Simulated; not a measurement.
# ScSiH3OClF at 3 levels of theory: results, times and hardware

ScSiH3OClF has 8 atoms, and is taken here as neutral and with spin multiplicity 3, which need not be its ground state. A run at the B2GP-PLYP/def2-SVPD level (155 basis functions) finished in 79 s, on 2 threads of an AMD EPYC 7R13 (Zen 3). Every run below took under five minutes.

Neighbour distances include: Sc–Cl 2.31 Å, Sc–Si 3.50 Å, Sc–F 1.83 Å, Sc–O 1.86 Å. Single points with forces, run with an electronic-structure code. Settings: unrestricted. Each run used 2 threads of an AMD EPYC 7R13 (Zen 3).
- SVWN5 (STO-3G, 49 functions): 4.3 s; energy −1662.94668 hartree, dipole 5.13 D
- B97 (cc-pVTZ, 238 functions): 2.5 min; energy −1687.23447 hartree, dipole 4.57 D
- B2GP-PLYP (def2-SVPD, 155 functions; 17 frozen orbitals): 79 s; energy −1686.11073 hartree

No ratio to SVWN5/STO-3G is drawn for B97/cc-pVTZ or B2GP-PLYP/def2-SVPD, since the runs differ in settings.

The B2GP-PLYP/def2-SVPD run was launched with `dft run in.yaml --threads 2 --pin off --events-out ev --progress --plain --max-ram 22528MiB --backend cpu`.

Each time is the wall time of a single run on a shared host, where other jobs can slow it. The program was a development build of December 2026, and later builds may differ in speed. Unless noted, its times include a search for a lower state from other starts. Results belong to these settings; their convergence is not shown here.
